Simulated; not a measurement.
# How long does r²SCAN take for C2H10Si3?

C2H10Si3 (SMILES [SiH3]C=C[SiH2][SiH3]) has 15 atoms, and is taken here as neutral and with spin multiplicity 1. A run at the r²SCAN-D4/def2-SVP level (132 basis functions) took 4.5 s, on 2 threads of an Arm Neoverse N1.

Neighbour distances include: Si–Si 2.31 Å, Si–C 1.88 Å, C–C 1.33 Å, Si–H 1.47 Å. Single points, run with an electronic-structure code. Each one ran with 2 threads of an Arm Neoverse N1.
- r²SCAN-D4 (def2-SVP, 132 functions; no search from other starts): 4.5 s; energy −950.19432 hartree
- HF (STO-3G, 47 functions): 0.38 s; energy −937.42722 hartree

No ratio is drawn from the two times, since the runs differ in settings.

The r²SCAN-D4/def2-SVP run was launched with `dft run input.yaml --threads 2 --pin off --max-ram 4350MiB --events-out events.jsonl --progress --plain --runs-dir runs`.

Times are wall-clock times, each measured once on a shared host, where other jobs can slow it. The times of the program are those of a development build of December 2026. Unless noted, its times include a search for a lower state from other starts. The results hold for the settings shown, and need not be converged.
